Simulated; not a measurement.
# The cost of calculations on BH3SO2

BH3SO2 has 7 atoms, and is taken here as neutral and with spin multiplicity 1. A run at the CCSD(T)/def2-TZVPP level (177 basis functions) took 53 s, on 2 threads of an Arm Neoverse V1. Every run below took under a minute.

Neighbour distances: S–O 1.83 Å, B–O 1.32 to 1.42 Å, O–H 0.96 to 0.99 Å, B–H 1.19 Å. Single points, run with an electronic-structure code. Settings: def2-TZVPP (177 functions). Hardware for each run: 2 threads of an Arm Neoverse V1.

| Method | Energy (hartree) | Correlation energy (hartree) | HOMO–LUMO gap (eV) | Wall time | Notes |
| --- | --- | --- | --- | --- | --- |
| PBE-D4 | −575.03239 | – | – | 2.0 s |  |
| r²SCAN-D4 | −575.27931 | – | – | 4.5 s |  |
| B3LYP-D4 | −575.43346 | – | – | 2.9 s |  |
| PBE0-D4 | −575.06621 | – | 4.52 | 2.8 s |  |
| ωB97M-V | −575.32588 | – | – | 10 s |  |
| CCSD(T) | −574.60543 | −0.80531 | – | 53 s | 8 frozen orbitals |

With matching settings and hardware, r²SCAN-D4 took about 2.3 times as long as PBE-D4, ωB97M-V about 5.1 times and CCSD(T) about 27 times.

The CCSD(T) run was launched with `dft run in.yaml --threads 2 --pin off --events-out ev --progress --plain --max-ram 4352MiB`.

Times are wall-clock times, each measured once on a shared host, where other jobs can slow it. The times of the program are those of a development build of December 2026. Unless noted, its times include a search for a lower state from other starts. The results hold for the settings shown, and need not be converged.
